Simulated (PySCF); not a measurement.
# Timings for C14H11: WP04 and PBE0

C14H11 (SMILES c1ccc2c(c1)[CH+]Cc1ccccc1-2) has 25 atoms, and is taken here with a charge of +1 and with spin multiplicity 1. An NMR calculation at the PBE0/pcSseg-1 level (293 basis functions) took 95 s in PySCF, on 1 thread of an Arm Neoverse V2.

Neighbour distances: C–C 1.37 to 1.49 Å, C–H 1.09 to 1.11 Å. NMR calculations, computed with PySCF 2.14.0 (with in-house routines). Settings: pcSseg-1 (293 functions); density fitting. Hardware for each run: 1 thread of an Arm Neoverse V2.
- PBE0 (also field gradients, a triplet excitation and fields on a grid): 95 s; mean C shielding 44.9 ppm, mean H shielding 23.17 ppm, HOMO–LUMO gap 3.17 eV
- WP04: 74 s; mean C shielding 33.2 ppm, mean H shielding 23.85 ppm, HOMO–LUMO gap 2.36 eV

No cost ratio is given, since the runs differ in settings.

Each time is the wall time of a single run on a host shared with other jobs, which makes it rough. Results belong to these settings; their convergence is not shown here.
